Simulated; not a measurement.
# CH6AlClSi2: results and run times by method

CH6AlClSi2 has 11 atoms, and is taken here as neutral and with spin multiplicity 1. A run at the r²SCAN-D4/def2-SVP level (116 basis functions) needed 2.8 s, on 2 threads of an Arm Neoverse V1. Every run below took under ten seconds.

Neighbour distances include: Al–Cl 2.07 Å, Si–Si 2.22 Å, Al–Si 2.49 Å, Si–C 1.91 Å. Single points, computed with an electronic-structure code. Hardware for each run: 2 threads of an Arm Neoverse V1.

| Method | Basis | Energy (hartree) | Wall time | Notes |
| --- | --- | --- | --- | --- |
| r²SCAN-D4 | def2-SVP (116 functions) | −1322.71821 | 2.8 s | no search from other starts |
| HF | STO-3G (47 functions) | −1305.63561 | 0.26 s |  |

No cost ratio is given, since the runs differ in settings.

The r²SCAN-D4/def2-SVP run was launched with `dft run input.yaml --threads 2 --pin off --max-ram 4350MiB --events-out events.jsonl --progress --plain --runs-dir runs`.

Each time is the wall time of a single run on a shared host, where other jobs can slow it. The times of the program are those of a development build of December 2026. Unless noted, its times include a search for a lower state from other starts. Results belong to these settings; their convergence is not shown here.
